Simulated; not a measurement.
# How long does PBE0 take for WSi3?

WSi3 has 4 atoms, and is taken here as neutral and with spin multiplicity 3, which need not be its ground state. A run at the PBE0-D4/def2-TZVPD level (172 basis functions) took 21 s, on 4 threads of an Arm Neoverse V2. Every run below took under a minute.

Neighbour distances: W–Si 2.28 to 2.29 Å, Si–Si 2.53 Å. Single points, run with an electronic-structure code. Settings: def2-TZVPD (172 functions); unrestricted; no search from other starts; core potential. Hardware for each run: 4 threads of an Arm Neoverse V2.
- PBE-D4 (started from an earlier run): 13 s; energy −935.09013 hartree
- r²SCAN-D4 (started from an earlier run): 30 s; energy −935.41317 hartree
- PBE0-D4: 21 s; energy −935.08799 hartree

No ratio to PBE-D4 is drawn for r²SCAN-D4 or PBE0-D4, because of different settings or a start from an earlier run.

The PBE0-D4 run was launched with `dft run in.yaml --threads 4 --pin off --events-out ev --progress --plain --max-ram 3916MiB`.

Each time is the wall time of a single run on a shared host, where other jobs can slow it. The program was a development build of December 2026, and later builds may differ in speed. Results belong to these settings; their convergence is not shown here.
